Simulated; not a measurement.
# Mg2H at 11 levels of theory: results, times and hardware

Mg2H has 3 atoms, and is taken here as neutral and with spin multiplicity 4, which need not be its ground state. A run at the CCSD(T)/def2-TZVPP level (78 basis functions) finished in 2.5 s, on 4 threads of an Arm Neoverse V2, building on an earlier run. Every run below took under ten seconds.

Neighbour distances: Mg–Mg 3.12 Å, Mg–H 1.72 Å. Single points, computed with an electronic-structure code. Settings: unrestricted; no search from other starts; started from an earlier run. Hardware for each run: 4 threads of an Arm Neoverse V2.

| Method | Basis | Energy (hartree) | Correlation energy (hartree) | Wall time | Notes |
| --- | --- | --- | --- | --- | --- |
| PBE-D4 | def2-TZVP (70 functions) | −400.36213 | – | 1.6 s |  |
| r²SCAN-D4 | def2-TZVP (70 functions) | −400.56125 | – | 2.6 s |  |
| HF | def2-TZVP (70 functions) | −399.69707 | – | 0.40 s |  |
| B3LYP-D4 | def2-TZVP (70 functions) | −400.65092 | – | 2.0 s |  |
| r²SCAN0-D4 | def2-TZVP (70 functions) | −400.54948 | – | 5.5 s |  |
| r²SCANh-D4 | def2-TZVP (70 functions) | −400.55644 | – | 2.8 s |  |
| MP2 | def2-TZVP (70 functions) | −400.05274 | −0.35567 | 0.50 s | 2 frozen orbitals |
| RPA@PBE | def2-TZVP (70 functions) | −400.27705 | −0.60210 | 2.2 s | 2 frozen orbitals |
| CCSD(T) | def2-TZVPP (78 functions) | −400.08443 | −0.38715 | 2.5 s | 2 frozen orbitals |

No ratio to PBE-D4/def2-TZVP is drawn for the higher levels, because of different settings or a start from an earlier run.

Another geometry was used too. Neighbour distances: Mg–Mg 3.05 Å, Mg–H 1.74 Å. Single points, run with an electronic-structure code. Settings: def2-QZVPP (156 functions); unrestricted. Hardware for each run: 1 thread of an Arm Neoverse V2.

| Method | Energy (hartree) | Wall time | Notes |
| --- | --- | --- | --- |
| PBE | −400.37913 | 8.0 s |  |
| B2PLYP | −400.38960 | 7.5 s | 10 frozen orbitals |

No ratio is drawn from the two times, because of searches for a lower state.

The CCSD(T)/def2-TZVPP run was launched with `dft run in.yaml --threads 4 --pin off --events-out ev --progress --plain --max-ram 3916MiB`.

Each time is the wall time of a single run on a shared host, where other jobs can slow it. The times of the program are those of a development build of December 2026. Unless noted, its times include a search for a lower state from other starts. The results hold for the settings shown, and need not be converged.
